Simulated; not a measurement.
# The cost of calculations on C2H9AlSSi

C2H9AlSSi (SMILES [CH3][Al]([SH])[CH2][SiH3]) has 14 atoms, and is taken here as neutral and with spin multiplicity 1. A run at the CCSD(T)/def2-SVP level (127 basis functions) needed 15 s, on 2 threads of an Intel Xeon Platinum 8488C (Sapphire Rapids). Every run below took under a minute.

Neighbour distances include: Al–S 2.20 Å, Si–C 1.88 Å, Al–C 1.95 to 1.96 Å, S–H 1.35 Å. Single points, run with an electronic-structure code. Hardware for each run: 2 threads of an Intel Xeon Platinum 8488C (Sapphire Rapids).

| Method | Basis | Energy (hartree) | Correlation energy (hartree) | HOMO–LUMO gap (eV) | Dipole (D) | Wall time | Notes |
| --- | --- | --- | --- | --- | --- | --- | --- |
| PBE0 | def2-SVPD (187 functions) | −1010.98726 | – | 6.87 | 1.96 | 8.1 s | also forces |
| MP2 | def2-TZVPP (314 functions) | −1010.22725 | −0.74107 | – | – | 11 s | 17 frozen orbitals |
| CCSD(T) | def2-SVP (127 functions) | −1009.75316 | −0.67987 | – | – | 15 s | 17 frozen orbitals |

No ratio to PBE0/def2-SVPD is drawn for MP2/def2-TZVPP or CCSD(T)/def2-SVP, since the runs differ in settings.

Another geometry was used too. Neighbour distances include: Al–S 2.21 Å, Si–C 1.90 Å, Al–C 1.98 to 1.99 Å, S–H 1.33 Å. Single point, computed with an electronic-structure code. Settings: def2-SVP (127 functions); no search from other starts. r²SCAN-D4 took 2.3 s on 2 threads of an Intel Xeon Platinum 8488C (Sapphire Rapids). Result: energy −1011.31936 hartree, HOMO–LUMO gap 5.35 eV.

The CCSD(T)/def2-SVP run was launched with `dft run input.yaml --threads 2 --pin off --max-ram 5220MiB --events-out events.jsonl --progress --plain --runs-dir runs`.

Times are wall-clock times, each measured once on a shared host, where other jobs can slow it. The program was a development build of December 2026, and later builds may differ in speed. Unless noted, its times include a search for a lower state from other starts. Results belong to these settings; their convergence is not shown here.
